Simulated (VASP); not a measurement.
# How long does r²SCAN take for NaPd3Sn2?

The system is a crystal of composition NaPd3Sn2. A run at the r²SCAN level (6 atoms, 3×3×3 k mesh) finished in 10 min in VASP, with 1 MPI rank on an Intel Xeon Platinum 8259CL (Cascade Lake).

Cell: 6 atoms, space group P6mm, edges of 5.771, 5.771 and 4.262 Å, angles of 90°, 90° and 120°, 20.49 Å³ per atom. Single points with forces and stress, computed with VASP 6.6.1. Settings: a 3×3×3 k mesh; no spin polarisation.
- PBEsol (plane waves to 520 eV with PAW (Na_pv, Pd, Sn_d)): 19 s with 1 MPI rank on an Intel Xeon 6975P-C (Granite Rapids); no gap, pressure −1.8 GPa, largest force 0.044 eV/Å
- r²SCAN (plane waves to 970 eV with PAW (Na_sv, Pd_sv_GW, Sn_d); also fields on a grid): 10 min with 1 MPI rank on an Intel Xeon Platinum 8259CL (Cascade Lake); no gap, pressure −0.2 GPa, largest force 0.044 eV/Å

No cost ratio is given, since the runs differ in hardware and settings. The time of r²SCAN includes a first step with PBE, which took 2.8 min.

Each step of the r²SCAN run was launched with `mpirun -np 1 vasp_std > vasp.out`.

Times are wall-clock times, each measured once on a host shared with other jobs, which makes it rough. The 3×3×3 mesh is coarse, and a denser one would cost more. The results hold for the settings shown, and need not be converged.
